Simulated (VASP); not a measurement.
# What PBE and B3LYP cost for AgBiTeSe

The system is a crystal of composition AgBiTeSe. A run at the B3LYP level (4 atoms, 4×4×3 k mesh) took 29 min in VASP, with 1 MPI rank on an Intel Xeon.

Cell: 4 atoms, space group P4/mmm, edges of 4.202, 4.202 and 6.292 Å, angles of 90°, 27.78 Å³ per atom. Single points with forces, stress and fields on a grid, run with VASP 6.6.1. Settings: no spin polarisation.
- PBE (plane waves to 500 eV with PAW (Ag, Bi_d, Se, Te); 6×6×4 mesh): 50 s with 1 MPI rank on an Intel Xeon; no gap, pressure −0.1 GPa
- r²SCAN (plane waves to 550 eV with PAW (Ag, Bi_d, Se, Te); 8×8×6 mesh): 11 min with 1 MPI rank on an AMD EPYC (Zen 3); no gap, pressure −1.1 GPa
- B3LYP (plane waves to 400 eV with PAW (Ag, Bi_d, Se, Te); 4×4×3 mesh): 29 min with 1 MPI rank on an Intel Xeon; gap 0.47 eV, pressure 2.0 GPa

No ratio to PBE is drawn for r²SCAN or B3LYP, since the runs differ in hardware or settings. The times of r²SCAN and B3LYP include a first step with PBE, which took 2.7 min and 14 s.

Each step of the B3LYP run was launched with `mpirun -np 1 vasp_std > vasp.out`.

Each time is the wall time of a single run on a shared host, where other jobs can slow it. Gaps are read on the k mesh, which can miss the band edges. Results belong to these settings; their convergence is not shown here.
